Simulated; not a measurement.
# Timings for C3H5Al: CAM-B3LYP and LC-ωPBE

C3H5Al has 9 atoms, and is taken here with a charge of −1 and with spin multiplicity 2. A run at the LC-ωPBE/cc-pVTZ-DK level (194 basis functions) finished in 14 s, on 2 threads of an Arm Neoverse V1. Every run below took under a minute.

Neighbour distances: Al–C 1.85 to 1.94 Å, C–C 1.37 Å, C–H 1.09 Å. Single points, run with an electronic-structure code. Settings: unrestricted. Each run used 2 threads of an Arm Neoverse V1.

| Method | Basis | Energy (hartree) | Wall time | Notes |
| --- | --- | --- | --- | --- |
| CAM-B3LYP | def2-TZVP (160 functions) | −359.62284 | 39 s | also forces |
| LC-ωPBE | cc-pVTZ-DK (194 functions) | −360.00009 | 14 s | density fitting |

No cost ratio is given, since the runs differ in settings.

The LC-ωPBE/cc-pVTZ-DK run was launched with `dft run in.yaml --threads 2 --pin off --events-out ev --progress --plain --max-ram 4352MiB`.

Times are wall-clock times, each measured once on a shared host, where other jobs can slow it. The times of the program are those of a development build of December 2026. Unless noted, its times include a search for a lower state from other starts. The results hold for the settings shown, and need not be converged.
